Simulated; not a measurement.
# The cost of calculations on In3N4

In3N4 has 7 atoms, and is taken here with a charge of −1 and with spin multiplicity 1. A run at the CCSD(T)/def2-SVPD level (176 basis functions) took 2.1 min, on 4 threads of an Arm Neoverse V2, building on an earlier run. Every run below took under five minutes.

Neighbour distances: In–N 2.31 Å, N–N 1.33 Å. Single points, run with an electronic-structure code. Settings: no search from other starts; core potential; started from an earlier run. Hardware for each run: 4 threads of an Arm Neoverse V2.

| Method | Basis | Energy (hartree) | Correlation energy (hartree) | HOMO–LUMO gap (eV) | Wall time | Notes |
| --- | --- | --- | --- | --- | --- | --- |
| PBE-D4 | def2-TZVPD (316 functions) | −789.36955 | – | 1.93 | 4.5 s |  |
| r²SCAN-D4 | def2-TZVPD (316 functions) | −789.67140 | – | 2.25 | 12 s | also forces |
| CAM-B3LYP-D4 | def2-TZVPD (316 functions) | −789.40355 | – | 5.21 | 12 s |  |
| PBE0-D4 | def2-TZVPD (316 functions) | −789.32326 | – | 3.38 | 12 s |  |
| PBE-QIDH | def2-TZVPD (316 functions) | −788.65465 | – | – | 17 s | 16 frozen orbitals |
| MP2 | def2-TZVPD (316 functions) | −787.18093 | −1.68723 | – | 12 s | 16 frozen orbitals |
| RPA@PBE | def2-TZVPD (316 functions) | −787.76010 | −2.39038 | – | 19 s | 16 frozen orbitals |
| CCSD(T) | def2-SVPD (176 functions) | −786.27260 | −1.03842 | – | 2.1 min | 16 frozen orbitals |

No ratio to PBE-D4/def2-TZVPD is drawn for the higher levels, because of different settings or a start from an earlier run.

The CCSD(T)/def2-SVPD run was launched with `dft run in.yaml --threads 4 --pin off --events-out ev --progress --plain --max-ram 8704MiB`.

Times are wall-clock times, each measured once on a shared host, where other jobs can slow it. The program was a development build of December 2026, and later builds may differ in speed. Results belong to these settings; their convergence is not shown here.
